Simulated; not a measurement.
# Timings for CaB2H8: PBE and r²SCAN

The system is a periodic cell of composition CaB2H8. A run at the r²SCAN level (22 atoms, 7×7×7 k mesh) needed 51 s, on 1 thread of an Intel Xeon 6975P-C (Granite Rapids). Every run below took under a minute.

Cell: 22 atoms, space group I-42d, edges of 7.793 Å, angles of 135.2°, 135.2° and 65.3°, 10.53 Å³ per atom. Single points with forces, stress, populations and field gradients, computed with an electronic-structure code. Settings: a 7×7×7 k mesh; no spin polarisation. Each one ran with 1 thread of an Intel Xeon 6975P-C (Granite Rapids).

| Method | Basis | Gap (eV) | Pressure (GPa) | Largest force (eV/Å) | Wall time |
| --- | --- | --- | --- | --- | --- |
| PBE | PAW, 420 eV | 5.25 | −0.1 | 0.103 | 27 s |
| r²SCAN | PAW, 500 eV | 5.73 | −1.1 | 0.179 | 51 s |

No ratio is drawn from the two times, since the runs differ in settings.

The r²SCAN run was launched with `dft run input.yaml --threads 1 --pin off --max-ram 2560MiB --backend cpu --events-out ev --progress --plain --runs-dir out`.

Each time is the wall time of a single run on a shared host, where other jobs can slow it. The program was a development build of December 2026, and later builds may differ in speed. Gaps are read on the k mesh, which can miss the band edges. Results belong to these settings; their convergence is not shown here.
